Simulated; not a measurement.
# AlPS4 at 2 levels of theory: results, times and hardware

The system is a crystal of composition AlPS4. A relaxation of cell and atoms at the r²SCAN level (12 atoms, 4×4×4 k mesh) needed 2.7 min, on 1 thread of an Arm Neoverse V1. Every run below took under five minutes.

Starting cell: 12 atoms, space group P-42c, edges of 5.691, 5.691 and 9.364 Å, angles of 90°, 25.28 Å³ per atom. Relaxations of cell and atoms, computed with an electronic-structure code. Settings: a 4×4×4 k mesh; no spin polarisation. Each one ran with 1 thread of an Arm Neoverse V1.

| Method | Basis | Relaxed volume (Å³/atom) | Gap (eV) | Wall time |
| --- | --- | --- | --- | --- |
| PBE | PAW, 420 eV | 29.00 | 2.75 | 3.8 min |
| r²SCAN | PAW, 500 eV | 25.44 | 3.16 | 2.7 min |

No cost ratio is given, since the runs differ in settings.

The r²SCAN run was launched with `dft run input.yaml --threads 1 --pin off --max-ram 2560MiB --backend cpu --events-out ev --progress --plain --runs-dir out`.

Times are wall-clock times, each measured once on a host shared with other jobs, which makes it rough. The times of the program are those of a development build of December 2026. Gaps are read on the k mesh, which can miss the band edges. Results belong to these settings; their convergence is not shown here.
